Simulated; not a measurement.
# How long does HSE06 take for Ga4BiAs3?

The system is a crystal of composition Ga4BiAs3. A run at the HSE06 level (8 atoms, 4×4×4 k mesh) took 70 s, on one NVIDIA H100 GPU and 2 threads of an AMD EPYC 7R13 (Zen 3).

Cell: 8 atoms, space group P-43m, edges of 5.842 Å, angles of 90°, 24.93 Å³ per atom. Single points with forces, stress and bands on a path, run with an electronic-structure code. Settings: a 4×4×4 k mesh; no spin polarisation.

| Method | Basis | Gap (eV) | Pressure (GPa) | Largest force (eV/Å) | Wall time | Hardware | Notes |
| --- | --- | --- | --- | --- | --- | --- | --- |
| PBE | PAW, 420 eV | none | 2.4 | 0.031 | 18 s | 2 threads, AMD EPYC 7R13 (Zen 3) |  |
| r²SCAN | PAW, 500 eV | none | 0.0 | 0.001 | 12 s | 2 threads, AMD EPYC 7R13 (Zen 3) | also fields on a grid |
| HSE06 | PAW, 420 eV | 0.24 | 0.2 | 0.062 | 70 s | 1 × NVIDIA H100 + 2 threads, AMD EPYC 7R13 (Zen 3) | also fields on a grid |

No ratio to PBE is drawn for r²SCAN or HSE06, since the runs differ in hardware or settings. HSE06 gives a gap of 0.24 eV where PBE gives none.

Starting cell: 8 atoms, space group P-43m, edges of 5.940 Å, angles of 90°, 26.20 Å³ per atom. Relaxations of cell and atoms, run with an electronic-structure code. Settings: a 6×6×6 k mesh; no spin polarisation. Each run used 1 thread of an Arm Neoverse V1.

| Method | Basis | Relaxed volume (Å³/atom) | Gap (eV) | Wall time |
| --- | --- | --- | --- | --- |
| PBE | PAW, 420 eV | 26.01 | none | 2.4 min |
| r²SCAN | PAW, 500 eV | 24.91 | none | 5.5 min |

No ratio is drawn from the two times, since the runs differ in settings.

The r²SCAN (relaxation) run was launched with `dft run input.yaml --threads 1 --pin off --max-ram 3072MiB --backend cpu --events-out ev --progress --plain --runs-dir out`.

Each time is the wall time of a single run on a host shared with other jobs, which makes it rough. Other jobs may have used the GPU too. The times of the program are those of a development build of December 2026. Gaps are read on the k mesh, which can miss the band edges. Results belong to these settings; their convergence is not shown here.
